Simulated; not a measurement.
# CHNSi2: results and run times by method

CHNSi2 (SMILES N1=C2[SiH]=[Si]12) has 5 atoms, and is taken here as neutral and with spin multiplicity 3, which need not be its ground state. A run at the PBE0/def2-TZVPD level (169 basis functions) took 7.5 s, on 1 thread of an Intel Xeon 6975P-C (Granite Rapids). Every run below took under ten seconds.

Neighbour distances include: Si–Si 2.46 Å, Si–N 1.91 Å, Si–C 1.86 to 1.96 Å, C–N 1.23 Å. Single point, computed with an electronic-structure code. Settings: def2-TZVPD (169 functions); unrestricted. PBE0 took 7.5 s on 1 thread of an Intel Xeon 6975P-C (Granite Rapids). Result: energy −671.98226 hartree.

Another geometry was used too. Neighbour distances include: Si–Si 2.36 Å, Si–N 1.84 Å, Si–C 1.90 to 2.08 Å, C–N 1.23 Å. Single point, computed with an electronic-structure code. Settings: def2-SVP (69 functions); unrestricted; no search from other starts. r²SCAN-D4 took 2.0 s on 1 thread of an Intel Xeon 6975P-C (Granite Rapids). Result: energy −671.93060 hartree.

The PBE0/def2-TZVPD run was launched with `dft run input.yaml --threads 1 --pin off --max-ram 2610MiB --events-out events.jsonl --progress --plain --runs-dir runs`.

Times are wall-clock times, each measured once on a shared host, where other jobs can slow it. The program was a development build of December 2026, and later builds may differ in speed. Unless noted, its times include a search for a lower state from other starts. The results hold for the settings shown, and need not be converged.
